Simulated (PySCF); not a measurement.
How long does ωB97X take for NdF4?

NdF4 has 5 atoms, and is taken here as neutral and with spin multiplicity 1. A run at the ωB97X level (86 basis functions) finished in 4.7 s in PySCF, on 2 threads of an Arm Neoverse V1, building on an earlier run. Every run below took under ten seconds.

Neighbour distances: Nd–F 2.01 Å. Single points with forces, computed with PySCF 2.14.0. Settings: Nd lcecp-2-SVP with ECP48, F def2-SVP (86 functions); density fitting; 2 f electrons in the core, outside the multiplicity; started from an earlier run. Each one ran with 2 threads of an Arm Neoverse V1.

Method  Energy (hartree)  HOMO–LUMO gap (eV)  Wall time
HF      −437.19298        17.80               2.3 s
ωB97X   −439.25093        14.83               4.7 s

No ratio is drawn from the two times, because of a start from an earlier run.

The ωB97X run was launched with:
    OMP_NUM_THREADS=2 python run.py

Each time is the wall time of a single run on a shared host, where other jobs can slow it. Results belong to these settings; their convergence is not shown here.
